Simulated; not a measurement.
# What HF and r²SCAN cost for C3H3Mg

C3H3Mg has 7 atoms, and is taken here with a charge of −1 and with spin multiplicity 1. A run at the r²SCAN-D4/def2-SVPD level (105 basis functions) finished in 3.3 s, on 2 threads of an Intel Xeon at 2.5 GHz (Skylake/Cascade Lake). Every run below took under ten seconds.

Neighbour distances: Mg–C 2.24 to 2.70 Å, C–C 1.30 to 1.32 Å, Mg–H 2.09 Å, C–H 1.09 to 1.18 Å. Single points, computed with an electronic-structure code. Each one ran with 2 threads of an Intel Xeon at 2.5 GHz (Skylake/Cascade Lake).
- r²SCAN-D4 (def2-SVPD, 105 functions; no search from other starts): 3.3 s; energy −315.86354 hartree, HOMO–LUMO gap 2.27 eV
- HF (STO-3G, 27 functions): 0.33 s; energy −310.60642 hartree

No ratio is drawn from the two times, since the runs differ in settings. The highest filled level lies above zero in at least one run, where the extra charge is then held only by the finite basis.

The r²SCAN-D4/def2-SVPD run was launched with `dft run input.yaml --threads 2 --pin off --max-ram 4350MiB --events-out events.jsonl --progress --plain --runs-dir runs`.

Times are wall-clock times, each measured once on a shared host, where other jobs can slow it. The times of the program are those of a development build of December 2026. Unless noted, its times include a search for a lower state from other starts. The results hold for the settings shown, and need not be converged.
